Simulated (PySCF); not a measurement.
# Timings for C9H9: BP86 and BHandHLYP

C9H9 has 18 atoms, and is taken here with a charge of +1 and with spin multiplicity 1. An NMR calculation at the BHandHLYP/pcSseg-1 level (198 basis functions) took 33 s in PySCF, on 1 thread of an Arm Neoverse V1. Every run below took under a minute.

Neighbour distances: C–C 1.38 to 1.54 Å, C–H 1.09 to 1.10 Å. NMR calculation, computed with PySCF 2.14.0 (with in-house routines). Settings: pcSseg-1 (198 functions); density fitting; continuum solvent, chloroform. BHandHLYP took 33 s on 1 thread of an Arm Neoverse V1. Result: mean C shielding 63.2 ppm, mean H shielding 24.89 ppm, HOMO–LUMO gap 6.75 eV.

Neighbour distances: C–C 1.38 to 1.54 Å, C–H 1.09 to 1.10 Å. NMR calculation, computed with PySCF 2.14.0 (with in-house routines). Settings: pcSseg-1 (198 functions); density fitting. BP86 took 48 s on 1 thread of an Arm Neoverse V1. Result: mean C shielding 60.7 ppm, mean H shielding 24.77 ppm, HOMO–LUMO gap 3.34 eV.

Each time is the wall time of a single run on a host shared with other jobs, which makes it rough. Results belong to these settings; their convergence is not shown here.
